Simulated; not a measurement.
# CH3AlFIn at 4 levels of theory: results, times and hardware

CH3AlFIn (SMILES [CH3][Al]([F])[In]) has 7 atoms, and is taken here as neutral and with spin multiplicity 1. A run at the CCSD(T)/def2-SVP level (87 basis functions) needed 22 s, on 1 thread of an AMD EPYC (Zen 3).

Neighbour distances: In–Al 2.84 Å, Al–F 1.75 Å, Al–C 1.98 Å, C–H 1.10 to 1.11 Å. Single points, computed with an electronic-structure code. Settings: core potential. Each run used 1 thread of an AMD EPYC (Zen 3).
- PBE0 (def2-TZVPD, 203 functions; also forces): 28 s; energy −572.20725 hartree, HOMO–LUMO gap 2.76 eV, dipole 1.82 D
- MP2 (def2-TZVPP, 196 functions; 11 frozen orbitals): 21 s; energy −571.09871 hartree, correlation energy −0.77297 hartree
- CCSD(T) (def2-SVP, 87 functions; 11 frozen orbitals): 22 s; energy −570.57380 hartree, correlation energy −0.50797 hartree

No ratio to PBE0/def2-TZVPD is drawn for MP2/def2-TZVPP or CCSD(T)/def2-SVP, since the runs differ in settings.

Another geometry was used too. Neighbour distances: In–Al 2.80 Å, Al–F 1.80 Å, Al–C 2.02 Å, C–H 1.10 Å. Single point, run with an electronic-structure code. Settings: def2-SVP (87 functions); no search from other starts; core potential. r²SCAN-D4 took 6.0 s on 1 thread of an AMD EPYC (Zen 3). Result: energy −572.17805 hartree, HOMO–LUMO gap 1.71 eV.

The CCSD(T)/def2-SVP run was launched with `dft run input.yaml --threads 1 --pin off --max-ram 2610MiB --events-out events.jsonl --progress --plain --runs-dir runs`.

Times are wall-clock times, each measured once on a shared host, where other jobs can slow it. The program was a development build of December 2026, and later builds may differ in speed. Unless noted, its times include a search for a lower state from other starts. Results belong to these settings; their convergence is not shown here.
